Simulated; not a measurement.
# Timings for InAlSiH4S: HF and r²SCAN

InAlSiH4S has 8 atoms, and is taken here as neutral and with spin multiplicity 1. A run at the r²SCAN-D4/def2-SVP level (100 basis functions) finished in 2.4 s, on 2 threads of an Arm Neoverse V2. Every run below took under ten seconds.

Neighbour distances include: In–S 2.71 Å, Si–S 2.16 Å, Al–S 2.36 Å, Al–Si 2.66 Å. Single points, run with an electronic-structure code. Each run used 2 threads of an Arm Neoverse V2.
- r²SCAN-D4 (def2-SVP, 100 functions; no search from other starts; core potential): 2.4 s; energy −1122.37470 hartree, HOMO–LUMO gap 2.22 eV
- HF (STO-3G, 58 functions): 0.54 s; energy −6602.94214 hartree

No cost ratio is given, since the runs differ in settings.

The r²SCAN-D4/def2-SVP run was launched with `dft run input.yaml --threads 2 --pin off --max-ram 4350MiB --events-out events.jsonl --progress --plain --runs-dir runs`.

Times are wall-clock times, each measured once on a shared host, where other jobs can slow it. The times of the program are those of a development build of December 2026. Unless noted, its times include a search for a lower state from other starts. Results belong to these settings; their convergence is not shown here.
